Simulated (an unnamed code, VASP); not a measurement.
# The cost of calculations on PtGe63

The system is a supercell of composition PtGe63. A run at the HSE06 level (64 atoms, 1×1×1 shifted k mesh) needed 67 s in the unnamed code, on one NVIDIA GB300 GPU and 8 threads of an Arm Neoverse V2.

Cell: 64 atoms, edges of 11.351 Å, angles of 90°, 22.85 Å³ per atom. Single point with forces, populations and analysis of states, computed with the unnamed code. Settings: plane waves to 420 eV with PAW; a 1×1×1 shifted k mesh; no spin polarisation; symmetry off. HSE06 took 67 s on one NVIDIA GB300 GPU and 8 threads of an Arm Neoverse V2. Result: largest force 0.311 eV/Å.

At one k point in this cell, the results of HSE06 may be off.

The cell is the same as above. Single point with forces, stress and fields on a grid, run with VASP 6.6.1. Settings: plane waves to 410 eV with PAW (Ge_d, Pt); a 1×1×1 shifted k mesh; no spin polarisation; symmetry off; PBEsol. Result: gap 0.82 eV, pressure −0.6 GPa, largest force 0.029 eV/Å.

A busy host probably lengthened the run of PBEsol.

The HSE06 run was launched with `dft run in.yaml --threads 8 --pin off --max-ram 118750MiB --runs-dir r --events-out ev --progress --plain --backend cuda --devices 0,`.

Times are wall-clock times, each measured once on a shared host, where other jobs can slow it. Other jobs may have used the GPU too. The times of the unnamed code are those of a development build of December 2026. Gaps lie between the cell's highest filled and lowest empty level on the k mesh. The results hold for the settings shown, and need not be converged.
